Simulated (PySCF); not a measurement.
# C6H9Br: results and run times by method

C6H9Br (SMILES BrC1CC2CC1C2) has 16 atoms, and is taken here as neutral and with spin multiplicity 1. A TDDFT calculation at the PBE0/def2-SVPD level (233 basis functions) took 42 s in PySCF, on 1 thread of an Intel Xeon Platinum 8488C (Sapphire Rapids). Every run below took under a minute.

Neighbour distances: C–Br 1.96 Å, C–C 1.52 to 1.54 Å, C–H 1.09 Å. TDDFT calculation with polarisability, computed with PySCF 2.14.0 (with in-house routines). Settings: def2-SVPD (233 functions); density fitting. PBE0 (6 singlets and 2 triplets) took 42 s on 1 thread of an Intel Xeon Platinum 8488C (Sapphire Rapids). Result: lowest singlet excitation 6.10 eV, HOMO–LUMO gap 7.64 eV.

Neighbour distances: C–Br 1.96 Å, C–C 1.52 to 1.54 Å, C–H 1.09 Å. Single point, computed with PySCF 2.14.0 (with in-house routines). Settings: 6-311G** (206 functions); density fitting. BLYP took 26 s on 1 thread of an Intel Xeon Platinum 8581C (Emerald Rapids). Result: energy −2808.08374 hartree, HOMO–LUMO gap 5.43 eV, dipole 2.31 D.

Each time is the wall time of a single run on a shared host, where other jobs can slow it. Results belong to these settings; their convergence is not shown here.
